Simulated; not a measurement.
Timings for CH5FGeSSi: PBE, CCSD(T) and more

CH5FGeSSi (SMILES F[SiH]1S[CH]1[GeH3]) has 10 atoms, and is taken here as neutral and with spin multiplicity 1. A run at the CCSD(T)/def2-TZVPP level (264 basis functions) took 4.6 min, on 4 threads of an Arm Neoverse V2. Every run below took under five minutes.

Neighbour distances include: Ge–C 1.95 Å, Si–S 2.06 Å, Si–F 1.59 Å, C–S 1.90 Å. Single points, computed with an electronic-structure code. Hardware for each run: 4 threads of an Arm Neoverse V2.

Method     Basis                       Energy (hartree)  Correlation energy (hartree)  HOMO–LUMO gap (eV)  Dipole (D)  Wall time  Notes
PBE-D4     def2-TZVPP (264 functions)  −2905.00819       –                             4.72                1.21        3.1 s      also forces
r²SCAN-D4  def2-TZVPP (264 functions)  −2905.66529       –                             5.21                1.33        7.0 s      also forces
B3LYP-D4   def2-TZVPP (264 functions)  −2905.88729       –                             6.38                1.32        7.0 s      also forces
PBE0-D4    def2-TZVPP (264 functions)  −2905.12905       –                             6.86                –           4.3 s
ωB97X-V    def2-TZVPP (264 functions)  −2905.44715       –                             11.30               –           11 s
B2PLYP     def2-TZVPP (264 functions)  −2905.08096       –                             –                   –           7.5 s      21 frozen orbitals
MP2        def2-QZVPP (493 functions)  −2903.55040       −1.29181                      –                   –           29 s       21 frozen orbitals
CCSD(T)    def2-TZVPP (264 functions)  −2903.23578       −1.04606                      –                   –           4.6 min    21 frozen orbitals

With matching settings and hardware, r²SCAN-D4/def2-TZVPP took about 2.3 times as long as PBE-D4/def2-TZVPP, and B3LYP-D4/def2-TZVPP about 2.3 times. No ratio to PBE-D4/def2-TZVPP is drawn for the other higher levels, since the runs differ in settings.

The CCSD(T)/def2-TZVPP run was launched with:
    dft run in.yaml --threads 4 --pin off --events-out ev --progress --plain --max-ram 10444MiB

Each time is the wall time of a single run on a shared host, where other jobs can slow it. The program was a development build of December 2026, and later builds may differ in speed. Unless noted, its times include a search for a lower state from other starts. The results hold for the settings shown, and need not be converged.
